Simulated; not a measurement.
# What HF and r²SCAN cost for CH5ISnZn

CH5ISnZn has 9 atoms, and is taken here as neutral and with spin multiplicity 1. A run at the r²SCAN-D4/def2-SVP level (122 basis functions) took 3.3 s, on 2 threads of an Arm Neoverse V1.

Neighbour distances include: Sn–I 2.76 Å, Zn–I 3.01 Å, Zn–C 1.98 Å, Sn–H 1.87 Å. Single points, run with an electronic-structure code. Hardware for each run: 2 threads of an Arm Neoverse V1.
- r²SCAN-D4 (def2-SVP, 122 functions; no search from other starts; core potential): 3.3 s; energy −2332.41073 hartree
- HF (STO-3G, 82 functions): 8.4 s; energy −14611.49195 hartree

No cost ratio is given, since the runs differ in settings.

The r²SCAN-D4/def2-SVP run was launched with `dft run input.yaml --threads 2 --pin off --max-ram 4350MiB --events-out events.jsonl --progress --plain --runs-dir runs`.

Times are wall-clock times, each measured once on a shared host, where other jobs can slow it. The program was a development build of December 2026, and later builds may differ in speed. Unless noted, its times include a search for a lower state from other starts. Results belong to these settings; their convergence is not shown here.
